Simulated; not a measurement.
Timings for C4H7Cu: PBE, CCSD(T) and more

C4H7Cu has 12 atoms, and is taken here as neutral and with spin multiplicity 1. A run at the CCSD(T)/def2-TZVP level (211 basis functions) needed 19 s, on one NVIDIA H100 GPU and 2 threads of an AMD EPYC 7R13 (Zen 3), building on an earlier run. Every run below took under a minute.

Neighbour distances: Cu–C 1.89 to 2.05 Å, C–C 1.35 to 1.37 Å, C–H 1.10 to 1.11 Å. Single points, computed with an electronic-structure code. Settings: no search from other starts.

Method     Basis                      Energy (hartree)  Correlation energy (hartree)  HOMO–LUMO gap (eV)  Dipole (D)  Wall time  Hardware                                            Notes
PBE-D4     def2-TZVP (211 functions)  −1796.72154       –                             2.48                –           2.7 s      2 threads, AMD EPYC 7R13 (Zen 3)                    started from an earlier run
r²SCAN-D4  def2-TZVP (211 functions)  −1797.06305       –                             2.72                3.73        6.5 s      2 threads, AMD EPYC 7R13 (Zen 3)                    started from an earlier run; also forces
HF         6-31G (77 functions)       −1794.03978       –                             10.21               –           0.70 s     2 threads, AMD EPYC 7R13 (Zen 3)
B3LYP-D4   6-31G (77 functions)       −1796.83957       –                             4.20                –           1.6 s      2 threads, AMD EPYC 7R13 (Zen 3)
PBE0-D4    def2-TZVP (211 functions)  −1796.72608       –                             4.46                –           4.3 s      2 threads, AMD EPYC 7R13 (Zen 3)                    started from an earlier run
ωB97X-V    def2-TZVP (211 functions)  −1796.95245       –                             8.91                –           10 s       2 threads, AMD EPYC 7R13 (Zen 3)                    started from an earlier run
PBE-QIDH   def2-TZVP (211 functions)  −1796.40509       –                             –                   –           7.5 s      2 threads, AMD EPYC 7R13 (Zen 3)                    13 frozen orbitals; started from an earlier run
RPA@PBE    def2-TZVP (211 functions)  −1796.02357       −1.66356                      –                   –           6.5 s      2 threads, AMD EPYC 7R13 (Zen 3)                    13 frozen orbitals; started from an earlier run
CCSD(T)    def2-TZVP (211 functions)  −1795.59814       −1.15299                      –                   –           19 s       1 × NVIDIA H100 + 2 threads, AMD EPYC 7R13 (Zen 3)  13 frozen orbitals; started from an earlier run

No ratio to PBE-D4/def2-TZVP is drawn for the higher levels, because of different hardware or settings or a start from an earlier run.

The CCSD(T)/def2-TZVP run was launched with:
    dft run in.yaml --threads 2 --pin off --events-out ev --progress --plain --max-ram 32768MiB --backend cuda --devices 0, --max-vram 18GiB

Times are wall-clock times, each measured once on a host shared with other jobs, which makes it rough. Other jobs may have used the GPU too. The times of the program are those of a development build of December 2026. Results belong to these settings; their convergence is not shown here.
